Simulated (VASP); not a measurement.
# How long does r²SCAN take for HoF3?

The system is a crystal of composition HoF3. A run at the r²SCAN+U level (4 atoms, 6×6×6 k mesh) needed 5.1 min in VASP, with 1 MPI rank on an AMD EPYC 9R14 (Zen 4). Every run below took under ten minutes.

Cell: 4 atoms, space group Fm-3m, edges of 3.708 Å, angles of 60°, 9.01 Å³ per atom. Single points with populations, run with VASP 6.6.1. Settings: spin-polarised.

| Method | Basis | k mesh | Gap (eV) | Pressure (GPa) | Net moment (μB) | Wall time | Hardware | Notes |
| --- | --- | --- | --- | --- | --- | --- | --- | --- |
| PBE | PAW (F, Ho), 600 eV | 9×9×9 | 1.04 | 41.5 | 4.00 | 2.0 min | 1 MPI rank, AMD EPYC 7R13 (Zen 3) |  |
| r²SCAN+U | PAW (F, Ho), 800 eV | 6×6×6 | 5.55 | 35.6 | 4.00 | 5.1 min | 1 MPI rank, AMD EPYC 9R14 (Zen 4) | U = 4 eV on Ho |

No cost ratio is given, since the runs differ in hardware and settings. The time of r²SCAN+U includes a first step with PBE, which took 94 s. A busy host probably lengthened the run of PBE.

Each step of the r²SCAN+U run was launched with `mpirun -np 1 vasp_std > vasp.out`.

Each time is the wall time of a single run on a shared host, where other jobs can slow it. Gaps are read on the k mesh, which can miss the band edges. Some runs may not have reached the lowest state. Results belong to these settings; their convergence is not shown here.
